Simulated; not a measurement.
# How long does CCSD(T) take for CH9B2N?

CH9B2N has 13 atoms, and is taken here as neutral and with spin multiplicity 1. A run at the CCSD(T)/def2-SVP level (101 basis functions) finished in 18 s, on 2 threads of an AMD EPYC (Zen 3).

Neighbour distances include: B–N 1.55 Å, B–C 1.59 Å, B–B 1.92 Å, N–H 1.01 to 1.02 Å. Single points, run with an electronic-structure code. Each one ran with 2 threads of an AMD EPYC (Zen 3).
- PBE0 (def2-TZVPD, 229 functions; also forces): 23 s; energy −147.88392 hartree, HOMO–LUMO gap 8.57 eV, dipole 2.62 D
- MP2 (def2-TZVPP, 250 functions; 4 frozen orbitals): 14 s; energy −147.66366 hartree, correlation energy −0.64853 hartree
- CCSD(T) (def2-SVP, 101 functions; 4 frozen orbitals): 18 s; energy −147.45967 hartree, correlation energy −0.60479 hartree

No ratio to PBE0/def2-TZVPD is drawn for MP2/def2-TZVPP or CCSD(T)/def2-SVP, since the runs differ in settings.

Another geometry was used too. Neighbour distances include: B–N 1.55 to 1.56 Å, B–C 1.61 Å, B–B 1.95 Å, N–H 1.01 Å. Single point, computed with an electronic-structure code. Settings: def2-SVP (101 functions); no search from other starts. r²SCAN-D4 took 5.1 s on 2 threads of an AMD EPYC (Zen 3). Result: energy −147.81227 hartree.

The CCSD(T)/def2-SVP run was launched with `dft run input.yaml --threads 2 --pin off --max-ram 4350MiB --events-out events.jsonl --progress --plain --runs-dir runs`.

Times are wall-clock times, each measured once on a shared host, where other jobs can slow it. The times of the program are those of a development build of December 2026. Unless noted, its times include a search for a lower state from other starts. Results belong to these settings; their convergence is not shown here.
